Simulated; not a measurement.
# The cost of calculations on Ga31P33

The system is a supercell of composition Ga31P33 with a charge of +1 per cell. A run at the HSE06 level (64 atoms, 1×1×1 shifted k mesh) needed 42 s, on one NVIDIA GB200 GPU and 8 threads of an Arm Neoverse V2.

Cell: 64 atoms, edges of 10.877 Å, angles of 90°, 20.11 Å³ per atom. Single point with forces, populations and analysis of states, run with an electronic-structure code. Settings: plane waves to 420 eV with PAW; a 1×1×1 shifted k mesh; spin-polarised; symmetry off. HSE06 took 42 s on one NVIDIA GB200 GPU and 8 threads of an Arm Neoverse V2. Result: largest force 0.144 eV/Å.

At one k point in this cell, the results of HSE06 may be off.

Starting cell: 64 atoms, edges of 10.877 Å, angles of 90°, 20.11 Å³ per atom. Its atoms' positions may differ from those above. Relaxation of the atoms, computed with an electronic-structure code. Further output: populations. Settings: plane waves to 420 eV with PAW; a 1×1×1 shifted k mesh; spin-polarised; symmetry off. PBEsol took 5.8 s on one NVIDIA GB200 GPU and 8 threads of an Arm Neoverse V2. Result: gap 0.24 eV, net moment 1.00 μB.

The HSE06 run was launched with `dft run in.yaml --threads 8 --pin off --max-ram 118750MiB --runs-dir r --events-out ev --progress --plain --backend cuda --devices 0, --max-vram 170GiB`.

Each time is the wall time of a single run on a shared host, where other jobs can slow it. Other jobs may have used the GPU too. The program was a development build of December 2026, and later builds may differ in speed. With spin, its times can include a search for a lower state. Gaps lie between the cell's highest filled and lowest empty level on the k mesh. The results hold for the settings shown, and need not be converged.
